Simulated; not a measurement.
# CoF2 at 3 levels of theory: results, times and hardware

CoF2 has 3 atoms, and is taken here with a charge of +1 and with spin multiplicity 3, which need not be its ground state. A run at the PBE0-D4/def2-TZVP level (107 basis functions) took 22 s, on 4 threads of an Arm Neoverse V2. Every run below took under a minute.

Neighbour distances: Co–F 1.72 Å. Single points, computed with an electronic-structure code. Settings: def2-TZVP (107 functions); unrestricted; no search from other starts. Each one ran with 4 threads of an Arm Neoverse V2.

| Method | Energy (hartree) | Wall time | Notes |
| --- | --- | --- | --- |
| PBE-D4 | −1581.77349 | 9.0 s | started from an earlier run |
| r²SCAN-D4 | −1582.09061 | 10 s | started from an earlier run |
| PBE0-D4 | −1581.74016 | 22 s |  |

No ratio to PBE-D4 is drawn for r²SCAN-D4 or PBE0-D4, because of different settings or a start from an earlier run. ⟨S²⟩ of the unrestricted determinant reaches 3.01, against 2.00 for a pure spin state.

The PBE0-D4 run was launched with `dft run in.yaml --threads 4 --pin off --events-out ev --progress --plain --max-ram 3916MiB`.

Each time is the wall time of a single run on a host shared with other jobs, which makes it rough. The program was a development build of December 2026, and later builds may differ in speed. The results hold for the settings shown, and need not be converged.
